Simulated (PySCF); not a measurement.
# Timings for C2H4GeN2Se: PBE, B3LYP and more

C2H4GeN2Se (SMILES [GeH3][c]1nc[se]n1) has 10 atoms, and is taken here as neutral and with spin multiplicity 1. An NMR calculation at the B3LYP/pcSseg-1 level (170 basis functions) finished in 12 s in PySCF, on 1 thread of an AMD EPYC 9R45 (Zen 5). Every run below took under a minute.

Neighbour distances include: N–Se 1.81 Å, C–Se 1.86 Å, Ge–C 1.96 Å, C–N 1.29 to 1.38 Å. NMR calculations, run with PySCF 2.14.0 (with in-house routines). Settings: pcSseg-1 (170 functions); density fitting. Hardware for each run: 1 thread of an AMD EPYC 9R45 (Zen 5).

| Method | Mean C shielding (ppm) | Mean H shielding (ppm) | HOMO–LUMO gap (eV) | Wall time |
| --- | --- | --- | --- | --- |
| B97-D | 4.1 | 25.41 | 4.19 | 18 s |
| PBE | 2.1 | 25.16 | 4.10 | 18 s |
| B3LYP | −6.2 | 25.39 | 5.77 | 12 s |
| LC-ωPBE | −2.8 | 25.30 | 10.83 | 23 s |
| PBE0 | 0.6 | 25.20 | 6.18 | 11 s |

At the same numerical settings on the same kind of machine, PBE0 took about 0.62 times as long as PBE. A ratio under one can come from fewer iterations or a quieter host.

Times are wall-clock times, each measured once on a shared host, where other jobs can slow it. Results belong to these settings; their convergence is not shown here.
